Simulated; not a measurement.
# How long does r²SCAN take for Mg2NF?

The system is a crystal of composition Mg2NF. A relaxation of cell and atoms at the r²SCAN+rVV10 level (8 atoms, 6×6×4 k mesh) needed 57 s, on 2 threads of an AMD EPYC 7R13 (Zen 3). Every run below took under five minutes.

Starting cell: 8 atoms, space group Cmcm, edges of 3.937, 3.937 and 5.923 Å, angles of 90°, 90° and 90.3°, 11.47 Å³ per atom. Relaxation of cell and atoms, computed with an electronic-structure code. Settings: plane waves to 500 eV with PAW; a 6×6×4 k mesh; no spin polarisation. r²SCAN+rVV10 took 57 s on 2 threads of an AMD EPYC 7R13 (Zen 3). Result: relaxed volume 11.11 Å³/atom, gap 0.58 eV.

Starting cell: 16 atoms, space group P1, edges of 7.822, 3.943 and 6.025 Å, angles of 88.8°, 89.2° and 91.8°, 11.60 Å³ per atom. Relaxation of cell and atoms, run with an electronic-structure code. Settings: plane waves to 420 eV with PAW; a 2×4×4 k mesh; no spin polarisation. PBEsol took 1.9 min on one NVIDIA H100 GPU and 2 threads of an AMD EPYC 7R13 (Zen 3). Result: relaxed volume 10.67 Å³/atom, gap 1.66 eV.

The r²SCAN+rVV10 run was launched with `dft run input.yaml --threads 2 --pin off --max-ram 20275MiB --backend cpu --events-out ev --progress --plain --runs-dir out`.

Each time is the wall time of a single run on a host shared with other jobs, which makes it rough. Other jobs may have used the GPU too. The program was a development build of December 2026, and later builds may differ in speed. Gaps are read on the k mesh, which can miss the band edges. The results hold for the settings shown, and need not be converged.
